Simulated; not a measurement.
# What PBE and HSE06 cost for Al31GeN32

The system is a supercell of composition Al31GeN32. A run at the HSE06 level (64 atoms, 1×1×1 shifted k mesh) finished in 14 s, on one NVIDIA GB200 GPU and 8 threads of an Arm Neoverse V2.

Cell: 64 atoms, edges of 8.755 Å, angles of 90°, 10.49 Å³ per atom. Single point with forces, populations and analysis of states, run with an electronic-structure code. Settings: plane waves to 420 eV with PAW; a 1×1×1 shifted k mesh; spin-polarised; symmetry off. HSE06 took 14 s on one NVIDIA GB200 GPU and 8 threads of an Arm Neoverse V2. Result: gap 0.53 eV, largest force 0.117 eV/Å, net moment 1.00 μB.

At one k point in this cell, the results of HSE06 may be off.

Another structure of this composition, at the start: 64 atoms, edges of 9.683 Å, angles of 99.4°, 111.9° and 117.6°, 10.65 Å³ per atom. Relaxation of the atoms, computed with an electronic-structure code. Further output: populations and fields on a grid. Settings: plane waves to 420 eV with PAW; a 2×2×2 shifted k mesh; spin-polarised. PBE took 4.7 min on 8 threads of an Intel Xeon at 2.7 GHz. Result: gap 0.27 eV, net moment 1.00 μB.

The HSE06 run was launched with `dft run in.yaml --threads 8 --pin off --max-ram 118750MiB --runs-dir r --events-out ev --progress --plain --backend cuda --devices 0, --max-vram 170GiB`.

Each time is the wall time of a single run on a host shared with other jobs, which makes it rough. Other jobs may have used the GPU too. The times of the program are those of a development build of December 2026. With spin, its times can include a search for a lower state. Gaps lie between the cell's highest filled and lowest empty level on the k mesh. The 1×1×1 mesh is coarse, and a denser one would cost more. Some runs may not have reached the lowest state. The results hold for the settings shown, and need not be converged.
